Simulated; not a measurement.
# What HF and r²SCAN cost for C3H3F3O3

C3H3F3O3 (SMILES O=COC(F)(F)OCF) has 12 atoms, and is taken here as neutral and with spin multiplicity 1. A run at the r²SCAN-D4/def2-SVP level (141 basis functions) needed 2.0 s, on 4 threads of an Arm Neoverse V1. Every run below took under ten seconds.

Neighbour distances: C–F 1.34 to 1.36 Å, C–O 1.18 to 1.40 Å, C–H 1.09 to 1.10 Å. Single points, run with an electronic-structure code. Each one ran with 4 threads of an Arm Neoverse V1.

| Method | Basis | Energy (hartree) | Wall time | Notes |
| --- | --- | --- | --- | --- |
| r²SCAN-D4 | def2-SVP (141 functions) | −640.54259 | 2.0 s | no search from other starts |
| HF | STO-3G (48 functions) | −629.59666 | 0.24 s |  |

No ratio is drawn from the two times, since the runs differ in settings.

The r²SCAN-D4/def2-SVP run was launched with `dft run input.yaml --threads 4 --pin off --max-ram 7830MiB --events-out events.jsonl --progress --plain --runs-dir runs`.

Each time is the wall time of a single run on a host shared with other jobs, which makes it rough. The times of the program are those of a development build of December 2026. Unless noted, its times include a search for a lower state from other starts. The results hold for the settings shown, and need not be converged.
